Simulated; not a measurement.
# What PBE and CCSD(T) cost for Si4O

Si4O has 5 atoms, and is taken here as neutral and with spin multiplicity 1. A run at the CCSD(T)/def2-TZVPP level (199 basis functions) finished in 12 s, on 4 threads of an Intel Xeon 6975P-C (Granite Rapids), building on an earlier run. Every run below took under a minute.

Neighbour distances: Si–Si 2.23 to 2.51 Å, Si–O 1.55 Å. Single points, computed with an electronic-structure code. Settings: no search from other starts; started from an earlier run. Each one ran with 4 threads of an Intel Xeon 6975P-C (Granite Rapids).
- PBE-D4 (def2-TZVP, 179 functions; also forces): 1.2 s; energy −1232.55101 hartree, HOMO–LUMO gap 0.69 eV, dipole 4.39 D
- r²SCAN-D4 (def2-TZVP, 179 functions): 1.6 s; energy −1233.04483 hartree, HOMO–LUMO gap 0.87 eV
- PBE0-D4 (def2-TZVP, 179 functions): 1.5 s; energy −1232.62602 hartree, HOMO–LUMO gap 2.28 eV
- ωB97X-V (def2-TZVP, 179 functions): 3.6 s; energy −1232.93588 hartree, HOMO–LUMO gap 6.08 eV
- PBE-QIDH (def2-TZVP, 179 functions; 21 frozen orbitals): 2.9 s; energy −1232.24466 hartree
- CCSD(T) (def2-TZVPP, 199 functions; 21 frozen orbitals): 12 s; energy −1231.26331 hartree, correlation energy −0.73305 hartree

No ratio to PBE-D4/def2-TZVP is drawn for the higher levels, since the runs differ in settings.

The CCSD(T)/def2-TZVPP run was launched with `dft run in.yaml --threads 4 --pin off --events-out ev --progress --plain --max-ram 4787MiB`.

Times are wall-clock times, each measured once on a host shared with other jobs, which makes it rough. The program was a development build of December 2026, and later builds may differ in speed. The results hold for the settings shown, and need not be converged.
